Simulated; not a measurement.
# What PBE and r²SCAN cost for MgEu2In

The system is a crystal of composition MgEu2In. A relaxation of cell and atoms at the r²SCAN level (4 atoms, 10×10×10 k mesh) finished in 8.7 min, on 1 thread of an Arm Neoverse V1.

Starting cell: 4 atoms, space group Fm-3m, edges of 5.624 Å, angles of 60°, 31.45 Å³ per atom. Relaxations of cell and atoms, computed with an electronic-structure code. Further output: populations. Settings: a 10×10×10 k mesh; spin-polarised. Each one ran with 1 thread of an Arm Neoverse V1.
- PBE (plane waves to 420 eV with PAW): 4.5 min; relaxed volume 31.22 Å³/atom, no gap
- r²SCAN (plane waves to 500 eV with PAW): 8.7 min; relaxed volume 31.24 Å³/atom, no gap

No cost ratio is given, since the runs differ in settings.

The r²SCAN run was launched with `dft run input.yaml --threads 1 --pin off --max-ram 2560MiB --backend cpu --events-out ev --progress --plain --runs-dir out`.

Each time is the wall time of a single run on a host shared with other jobs, which makes it rough. The program was a development build of December 2026, and later builds may differ in speed. With spin, its times can include a search for a lower state. Some runs may not have reached the lowest state. Results belong to these settings; their convergence is not shown here.
